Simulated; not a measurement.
# C6H8FN at 3 levels of theory: results, times and hardware

C6H8FN (SMILES FC=CC1=NCCC1) has 16 atoms, and is taken here as neutral and with spin multiplicity 1. A run at the CCSD(T)/def2-SVP level (152 basis functions) needed 53 s, on 4 threads of an Arm Neoverse V1. Every run below took under a minute.

Neighbour distances: C–F 1.33 Å, C–N 1.29 to 1.46 Å, C–C 1.34 to 1.54 Å, C–H 1.09 to 1.11 Å. Single points, run with an electronic-structure code. Each one ran with 4 threads of an Arm Neoverse V1.
- MP2 (def2-TZVPP, 360 functions; 8 frozen orbitals): 12 s; energy −387.28629 hartree, correlation energy −1.42169 hartree
- CCSD(T) (def2-SVP, 152 functions; 8 frozen orbitals): 53 s; energy −386.67345 hartree, correlation energy −1.25280 hartree

No ratio is drawn from the two times, since the runs differ in settings.

Another geometry was used too. Neighbour distances: C–F 1.34 Å, C–N 1.27 to 1.43 Å, C–C 1.33 to 1.55 Å, C–H 1.08 to 1.09 Å. Single point, computed with an electronic-structure code. Settings: def2-SVP (152 functions); no search from other starts. r²SCAN-D4 took 2.0 s on 4 threads of an Arm Neoverse V1. Result: energy −387.50803 hartree.

The CCSD(T)/def2-SVP run was launched with `dft run input.yaml --threads 4 --pin off --max-ram 7830MiB --events-out events.jsonl --progress --plain --runs-dir runs`.

Times are wall-clock times, each measured once on a shared host, where other jobs can slow it. The times of the program are those of a development build of December 2026. Unless noted, its times include a search for a lower state from other starts. Results belong to these settings; their convergence is not shown here.
